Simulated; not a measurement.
# The cost of calculations on C5H3F3O

C5H3F3O (SMILES O=C1CC(F)(F)C1=CF) has 12 atoms, and is taken here as neutral and with spin multiplicity 1. A run at the CCSD(T)/def2-SVP level (141 basis functions) finished in 46 s, on 4 threads of an Arm Neoverse V1. Every run below took under a minute.

Neighbour distances: C–F 1.33 to 1.37 Å, C–O 1.21 Å, C–C 1.35 to 1.55 Å, C–H 1.11 Å. Single points, run with an electronic-structure code. Hardware for each run: 4 threads of an Arm Neoverse V1.

| Method | Basis | Energy (hartree) | Correlation energy (hartree) | Wall time | Notes |
| --- | --- | --- | --- | --- | --- |
| MP2 | def2-TZVPP (321 functions) | −566.17705 | −1.74494 | 11 s | 9 frozen orbitals |
| CCSD(T) | def2-SVP (141 functions) | −565.20091 | −1.44933 | 46 s | 9 frozen orbitals |

No cost ratio is given, since the runs differ in settings.

Another geometry was used too. Neighbour distances: C–F 1.32 to 1.36 Å, C–O 1.19 Å, C–C 1.33 to 1.54 Å, C–H 1.08 to 1.09 Å. Single point, computed with an electronic-structure code. Settings: def2-SVP (141 functions); no search from other starts. r²SCAN-D4 took 1.9 s on 4 threads of an Arm Neoverse V1. Result: energy −566.32731 hartree.

The CCSD(T)/def2-SVP run was launched with `dft run input.yaml --threads 4 --pin off --max-ram 7830MiB --events-out events.jsonl --progress --plain --runs-dir runs`.

Times are wall-clock times, each measured once on a shared host, where other jobs can slow it. The times of the program are those of a development build of December 2026. Unless noted, its times include a search for a lower state from other starts. Results belong to these settings; their convergence is not shown here.
